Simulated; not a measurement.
# BSi4 at 6 levels of theory: results, times and hardware

BSi4 has 5 atoms, and is taken here with a charge of +1 and with spin multiplicity 1. A run at the CCSD(T)/def2-TZVPP level (199 basis functions) finished in 2.0 min, on 4 threads of an AMD EPYC 7B13 (Zen 3), building on an earlier run.

Neighbour distances: Si–Si 2.17 to 2.25 Å, B–Si 1.85 to 1.93 Å. Single points, run with an electronic-structure code. Settings: no search from other starts; started from an earlier run. Hardware for each run: 4 threads of an AMD EPYC 7B13 (Zen 3).
- PBE-D4 (def2-TZVP, 179 functions; also forces): 9.5 s; energy −1181.73310 hartree
- r²SCAN-D4 (def2-TZVP, 179 functions): 13 s; energy −1182.20048 hartree
- PBE0-D4 (def2-TZVP, 179 functions): 25 s; energy −1181.80302 hartree, HOMO–LUMO gap 1.08 eV
- r²SCAN0-D4 (def2-TZVP, 179 functions): 37 s; energy −1182.15839 hartree, HOMO–LUMO gap 1.16 eV
- ωB97X-V (def2-TZVP, 179 functions): 21 s; energy −1182.07536 hartree, HOMO–LUMO gap 4.84 eV
- CCSD(T) (def2-TZVPP, 199 functions; 21 frozen orbitals): 2.0 min; energy −1180.46905 hartree, correlation energy −0.56900 hartree

No ratio to PBE-D4/def2-TZVP is drawn for the higher levels, since the runs differ in settings. The T1 diagnostic reaches 0.054, so coupled cluster is less dependable here than usual.

The CCSD(T)/def2-TZVPP run was launched with `dft run in.yaml --threads 4 --pin off --events-out ev --progress --plain --max-ram 4787MiB`.

Each time is the wall time of a single run on a shared host, where other jobs can slow it. The times of the program are those of a development build of December 2026. Results belong to these settings; their convergence is not shown here.
